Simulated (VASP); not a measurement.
# The cost of calculations on Zn8B3H3O14

The system is a periodic cell of composition Zn8B3H3O14. A run at the r²SCAN level (28 atoms, 3×3×3 k mesh) took 2.9 min in VASP, on one NVIDIA H100 GPU and 1 MPI rank on an Intel Xeon Platinum 8481C (Sapphire Rapids). Every run below took under ten minutes.

Cell: 28 atoms, space group R32, edges of 7.624 Å, angles of 65.4°, 12.51 Å³ per atom. Single points with forces, stress and field gradients, run with VASP 6.6.1. Settings: plane waves to 520 eV with PAW (B, H, O, Zn); a 3×3×3 k mesh; no spin polarisation.

| Method | Gap (eV) | Pressure (GPa) | Largest force (eV/Å) | Wall time | Hardware |
| --- | --- | --- | --- | --- | --- |
| PBE-D4 | 2.51 | −1.8 | 0.057 | 8.3 min | 1 MPI rank, AMD EPYC 7R13 (Zen 3) |
| r²SCAN | 2.94 | −4.4 | 0.431 | 2.9 min | 1 × NVIDIA H100 + 1 MPI rank, Intel Xeon Platinum 8481C (Sapphire Rapids) |

No cost ratio is given, since the runs differ in hardware and settings. The gap is 0.43 eV wider with r²SCAN than with PBE-D4. The time of r²SCAN includes a first step with PBE, which took 51 s.

Each step of the r²SCAN run was launched with `mpirun -np 1 vasp_std > vasp.out`.

Times are wall-clock times, each measured once on a shared host, where other jobs can slow it. Other jobs may have used the GPU too. Gaps are read on the k mesh, which can miss the band edges. The results hold for the settings shown, and need not be converged.
